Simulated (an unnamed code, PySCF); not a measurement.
# C4H4B2ClF: results and run times by method

C4H4B2ClF (SMILES FC1=CB(Cl)C=CB1) has 12 atoms, and is taken here as neutral and with spin multiplicity 1. A run at the CCSD(T)/def2-SVP level (136 basis functions) finished in 23 s in the unnamed code, on 4 threads of an Arm Neoverse V1.

Neighbour distances include: B–Cl 1.77 Å, C–F 1.34 Å, C–C 1.35 to 1.36 Å, B–C 1.55 to 1.58 Å. Single points, computed with the unnamed code. Each run used 4 threads of an Arm Neoverse V1.
- MP2 (def2-TZVPP, 315 functions; 12 frozen orbitals): 8.4 s; energy −763.48772 hartree, correlation energy −1.22948 hartree
- CCSD(T) (def2-SVP, 136 functions; 12 frozen orbitals): 23 s; energy −762.82327 hartree, correlation energy −1.06688 hartree

No cost ratio is given, since the runs differ in settings.

Another geometry was used too. Neighbour distances include: B–Cl 1.70 Å, C–F 1.36 Å, C–C 1.34 to 1.35 Å, B–C 1.55 to 1.56 Å. TDDFT calculation with polarisability and fields on a grid, run with PySCF 2.14.0 (with in-house routines). Settings: def2-SVPD (202 functions); density fitting; PBE0 (8 singlets and 3 triplets). Result: lowest singlet excitation 2.87 eV, HOMO–LUMO gap 4.04 eV.

Neighbour distances include: B–Cl 1.70 Å, C–F 1.36 Å, C–C 1.34 to 1.35 Å, B–C 1.55 to 1.56 Å. Single point, computed with the unnamed code. Settings: def2-SVP (136 functions); no search from other starts. r²SCAN-D4 took 2.0 s on 4 threads of an Arm Neoverse V1. Result: energy −764.01712 hartree.

The CCSD(T)/def2-SVP run was launched with `dft run input.yaml --threads 4 --pin off --max-ram 7830MiB --events-out events.jsonl --progress --plain --runs-dir runs`.

Times are wall-clock times, each measured once on a host shared with other jobs, which makes it rough. The unnamed code was a development build of December 2026, and later builds may differ in speed. Unless noted, its times include a search for a lower state from other starts. The results hold for the settings shown, and need not be converged.
